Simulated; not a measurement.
# Timings for C4H5Br: HF and r²SCAN

C4H5Br (SMILES C=C=CCBr) has 10 atoms, and is taken here as neutral and with spin multiplicity 1. A run at the r²SCAN-D4/def2-SVP level (113 basis functions) took 2.2 s, on 2 threads of an Intel Xeon at 2.7 GHz. Every run below took under ten seconds.

Neighbour distances: C–Br 1.98 Å, C–C 1.29 to 1.49 Å, C–H 1.08 to 1.09 Å. Single points, run with an electronic-structure code. Each run used 2 threads of an Intel Xeon at 2.7 GHz.

| Method | Basis | Energy (hartree) | Wall time | Notes |
| --- | --- | --- | --- | --- |
| r²SCAN-D4 | def2-SVP (113 functions) | −2728.99324 | 2.2 s | no search from other starts |
| HF | STO-3G (43 functions) | −2697.09251 | 0.39 s |  |

No ratio is drawn from the two times, since the runs differ in settings.

The r²SCAN-D4/def2-SVP run was launched with `dft run input.yaml --threads 2 --pin off --max-ram 4350MiB --events-out events.jsonl --progress --plain --runs-dir runs`.

Each time is the wall time of a single run on a shared host, where other jobs can slow it. The times of the program are those of a development build of December 2026. Unless noted, its times include a search for a lower state from other starts. Results belong to these settings; their convergence is not shown here.
